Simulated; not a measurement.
# Timings for CH4FGeO: LDA, CCSD(T) and more

CH4FGeO (SMILES C[O][GeH][F]) has 8 atoms, and is taken here as neutral and with spin multiplicity 2. A run at the CCSD(T)/def2-TZVPP level (197 basis functions) finished in 5.0 min, on 4 threads of an Arm Neoverse V2. Every run below took under ten minutes.

Neighbour distances include: Ge–F 1.74 Å, Ge–O 1.77 Å, C–O 1.41 Å, Ge–H 1.57 Å. Single points, run with an electronic-structure code. Settings: unrestricted. Each one ran with 4 threads of an Arm Neoverse V2.

| Method | Basis | Energy (hartree) | Correlation energy (hartree) | Dipole (D) | Wall time | Notes |
| --- | --- | --- | --- | --- | --- | --- |
| LDA | def2-TZVPP (197 functions) | −2287.96611 | – | – | 1.2 s |  |
| BLYP-D4 | def2-TZVPP (197 functions) | −2292.71197 | – | – | 2.3 s |  |
| B97M-V | def2-TZVPP (197 functions) | −2292.23337 | – | – | 10 s |  |
| r²SCAN-D4 | def2-TZVPP (197 functions) | −2292.57326 | – | 2.99 | 5.5 s | also forces |
| BHLYP-D4 | def2-TZVPP (197 functions) | −2292.56772 | – | – | 3.6 s |  |
| HSE06-D4 | def2-TZVPP (197 functions) | −2292.18756 | – | – | 3.6 s |  |
| PBE0-D4 | def2-TZVPP (197 functions) | −2292.19685 | – | – | 3.6 s |  |
| PBE-QIDH | def2-TZVPP (197 functions) | −2291.83714 | – | – | 5.0 s | 12 frozen orbitals |
| MP2 | def2-QZVPP (380 functions) | −2291.23922 | −1.21081 | – | 18 s | 12 frozen orbitals |
| RPA@PBE | def2-TZVPP (197 functions) | −2291.30550 | −1.40545 | – | 5.5 s | 12 frozen orbitals |
| CCSD(T) | def2-TZVPP (197 functions) | −2290.91743 | −0.94223 | – | 5.0 min | 12 frozen orbitals |

No ratio to LDA/def2-TZVPP is drawn for the higher levels, because of different settings or searches for a lower state.

The CCSD(T)/def2-TZVPP run was launched with `dft run in.yaml --threads 4 --pin off --events-out ev --progress --plain --max-ram 10444MiB`.

Each time is the wall time of a single run on a shared host, where other jobs can slow it. The times of the program are those of a development build of December 2026. Unless noted, its times include a search for a lower state from other starts. The results hold for the settings shown, and need not be converged.
